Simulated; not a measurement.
# C7H12 at 8 levels of theory: results, times and hardware

C7H12 has 19 atoms, and is taken here with a charge of +1 and with spin multiplicity 2. A run at the CCSD(T)/def2-TZVPP level (385 basis functions) needed 3.0 min, on one NVIDIA H100 GPU and 2 threads of an AMD EPYC 7R13 (Zen 3). Every run below took under five minutes.

Neighbour distances: C–C 1.33 to 1.53 Å, C–H 1.09 to 1.10 Å. Single points, run with an electronic-structure code. Settings: unrestricted. Hardware for each run: one NVIDIA H100 GPU and 2 threads of an AMD EPYC 7R13 (Zen 3).

| Method | Basis | Energy (hartree) | Correlation energy (hartree) | Wall time | Notes |
| --- | --- | --- | --- | --- | --- |
| PBE-D4 | def2-TZVPP (385 functions) | −273.37803 | – | 9.0 s |  |
| r²SCAN-D4 | def2-TZVPP (385 functions) | −273.58267 | – | 7.5 s |  |
| B3LYP-D4 | def2-TZVPP (385 functions) | −273.77865 | – | 6.5 s |  |
| PBE0-D4 | def2-TZVPP (385 functions) | −273.42221 | – | 4.6 s |  |
| ωB97M-V | def2-TZVPP (385 functions) | −273.59787 | – | 12 s |  |
| B2PLYP | def2-TZVPP (385 functions) | −273.47842 | – | 7.0 s | 7 frozen orbitals |
| MP2 | aug-cc-pVTZ (598 functions) | −273.01625 | −1.14083 | 14 s | 7 frozen orbitals; also forces |
| CCSD(T) | def2-TZVPP (385 functions) | −273.12467 | −1.24372 | 3.0 min | 7 frozen orbitals |

No ratio to PBE-D4/def2-TZVPP is drawn for the higher levels, because of different settings or searches for a lower state.

The CCSD(T)/def2-TZVPP run was launched with `dft run in.yaml --threads 2 --pin off --events-out ev --progress --plain --max-ram 32768MiB --backend cuda --devices 0, --max-vram 18GiB`.

Times are wall-clock times, each measured once on a shared host, where other jobs can slow it. Other jobs may have used the GPU too. The program was a development build of December 2026, and later builds may differ in speed. Unless noted, its times include a search for a lower state from other starts. Results belong to these settings; their convergence is not shown here.
